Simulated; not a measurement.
How long does CCSDTQ take for As2H?

As2H has 3 atoms, and is taken here as neutral and with spin multiplicity 4, which need not be its ground state. A run at the CCSDTQ/cc-pVDZ level (59 basis functions) took 41 s, on one NVIDIA H100 GPU and 2 threads of an AMD EPYC 7R13 (Zen 3). Every run below took under a minute.

Neighbour distances: As–As 2.49 Å, As–H 1.53 Å. The geometry need not be a minimum. Single points, run with an electronic-structure code.

Method         Basis                    Energy (hartree)  Correlation energy (hartree)  Wall time  Hardware                                            Notes
LDA            cc-pVDZ (59 functions)   −4465.62440       –                             1.4 s      1 thread, AMD EPYC 7R13 (Zen 3)                     unrestricted
PBE            cc-pVDZ (59 functions)   −4471.55292       –                             1.5 s      1 thread, AMD EPYC 7R13 (Zen 3)                     unrestricted
r²SCAN         cc-pVDZ (59 functions)   −4472.20765       –                             3.3 s      1 thread, AMD EPYC 7R13 (Zen 3)                     unrestricted
HF             cc-pVDZ (59 functions)   −4468.90636       –                             2.6 s      1 thread, AMD EPYC 7R13 (Zen 3)                     unrestricted
B3LYP          cc-pVDZ (59 functions)   −4472.31050       –                             2.4 s      1 thread, AMD EPYC 7R13 (Zen 3)                     unrestricted
PBE0           cc-pVDZ (59 functions)   −4471.68554       –                             2.3 s      1 thread, AMD EPYC 7R13 (Zen 3)                     unrestricted
ωB97M-V        cc-pVDZ (59 functions)   −4471.97586       –                             9.5 s      1 thread, AMD EPYC 7R13 (Zen 3)                     unrestricted
B2PLYP         cc-pVDZ (59 functions)   −4471.38510       –                             2.9 s      1 thread, AMD EPYC 7R13 (Zen 3)                     28 frozen orbitals; unrestricted
RPA@PBE        cc-pVDZ (59 functions)   −4469.17800       −0.30163                      2.3 s      1 thread, AMD EPYC 7R13 (Zen 3)                     28 frozen orbitals; unrestricted
MRCISD+Q(5,5)  cc-pVDZ (59 functions)   −4469.09900       –                             15 s       1 thread, AMD EPYC                                  frozen core; restricted open-shell
CCSD(T)        cc-pVDZ (59 functions)   −4469.09789       −0.19153                      4.5 s      1 thread, AMD EPYC 7R13 (Zen 3)                     28 frozen orbitals; unrestricted
CCSD(T)        cc-pVTZ (100 functions)  −4469.29502       −0.24271                      26 s       1 thread, AMD EPYC 7R13 (Zen 3)                     28 frozen orbitals; unrestricted; also forces
CCSDT(Q)       cc-pVDZ (59 functions)   −4469.09948       −0.19312                      16 s       1 thread, AMD EPYC 7R13 (Zen 3)                     28 frozen orbitals; unrestricted
CCSDTQ         cc-pVDZ (59 functions)   −4469.09952       −0.19316                      41 s       1 × NVIDIA H100 + 2 threads, AMD EPYC 7R13 (Zen 3)  28 frozen orbitals; unrestricted

No ratio to PBE/cc-pVDZ is drawn for the higher levels, because of different hardware or settings or searches for a lower state. CCSDTQ/cc-pVDZ lies 1.63 millihartree below CCSD(T)/cc-pVDZ.

Another geometry was used too. Neighbour distances: As–As 1.95 Å, As–H 1.53 Å. The geometry need not be a minimum. Single points, run with an electronic-structure code. Settings: unrestricted. Each run used 1 thread of an AMD EPYC.

Method  Basis                    Energy (hartree)  Correlation energy (hartree)  Wall time  Notes
PBE     cc-pVDZ (59 functions)   −4471.44525       –                             32 s
MP2     def2-SVP (69 functions)  −4468.45152       −0.15526                      20 s       28 frozen orbitals

No cost ratio is given, since the runs differ in settings.

The CCSDTQ/cc-pVDZ run was launched with:
    dft run in.yaml --threads 2 --pin off --events-out ev --progress --plain --max-ram 16896MiB --backend cuda --devices 0, --max-vram 18GiB

Times are wall-clock times, each measured once on a host shared with other jobs, which makes it rough. Other jobs may have used the GPU too. The program was a development build of December 2026, and later builds may differ in speed. Unless noted, its times include a search for a lower state from other starts. Results belong to these settings; their convergence is not shown here.
